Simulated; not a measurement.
# Mg2S: results and run times by method

Mg2S has 3 atoms, and is taken here with a charge of +1 and with spin multiplicity 2. A run at the CCSD(T)/def2-TZVPP level (106 basis functions) took 8.0 s, on 4 threads of an Arm Neoverse V1, building on an earlier run.

Neighbour distances: Mg–S 2.25 Å. Single points, computed with an electronic-structure code. Settings: unrestricted. Each one ran with 4 threads of an Arm Neoverse V1.

| Method | Basis | Energy (hartree) | Correlation energy (hartree) | Wall time | Notes |
| --- | --- | --- | --- | --- | --- |
| LDA | def2-TZVP (101 functions) | −794.90089 | – | 0.50 s | no search from other starts; started from an earlier run |
| PBE-D4 | def2-TZVP (101 functions) | −797.74773 | – | 0.90 s | no search from other starts; started from an earlier run |
| B97M-V | def2-TZVP (101 functions) | −797.97125 | – | 3.3 s | no search from other starts; started from an earlier run |
| r²SCAN-D4 | def2-TZVP (101 functions) | −798.08187 | – | 2.4 s | no search from other starts; started from an earlier run |
| HF | 6-31G (39 functions) | −796.50280 | – | 0.20 s | no search from other starts |
| BHLYP-D4 | def2-TZVP (101 functions) | −798.16193 | – | 1.3 s | no search from other starts; started from an earlier run |
| CAM-B3LYP-D4 | def2-TZVP (101 functions) | −798.15875 | – | 1.5 s | no search from other starts; started from an earlier run |
| PBE0-D4 | def2-TZVP (101 functions) | −797.81031 | – | 2.8 s | started from an earlier run; also forces |
| PBE-QIDH | def2-TZVP (101 functions) | −797.64366 | – | 1.9 s | 7 frozen orbitals; no search from other starts; started from an earlier run |
| MP2 | def2-TZVP (101 functions) | −797.10933 | −0.52595 | 1.0 s | 7 frozen orbitals; no search from other starts; started from an earlier run |
| RPA@PBE | def2-TZVP (101 functions) | −797.40452 | −0.84968 | 1.3 s | 7 frozen orbitals; no search from other starts; started from an earlier run |
| CCSD(T) | def2-TZVPP (106 functions) | −797.15573 | −0.57231 | 8.0 s | 7 frozen orbitals; no search from other starts; started from an earlier run |

No ratio to PBE-D4/def2-TZVP is drawn for the higher levels, because of different settings or a start from an earlier run. The T1 diagnostic reaches 0.057, so coupled cluster is less dependable here than usual.

The CCSD(T)/def2-TZVPP run was launched with `dft run in.yaml --threads 4 --pin off --events-out ev --progress --plain --max-ram 3916MiB`.

Each time is the wall time of a single run on a host shared with other jobs, which makes it rough. The program was a development build of December 2026, and later builds may differ in speed. Unless noted, its times include a search for a lower state from other starts. Results belong to these settings; their convergence is not shown here.
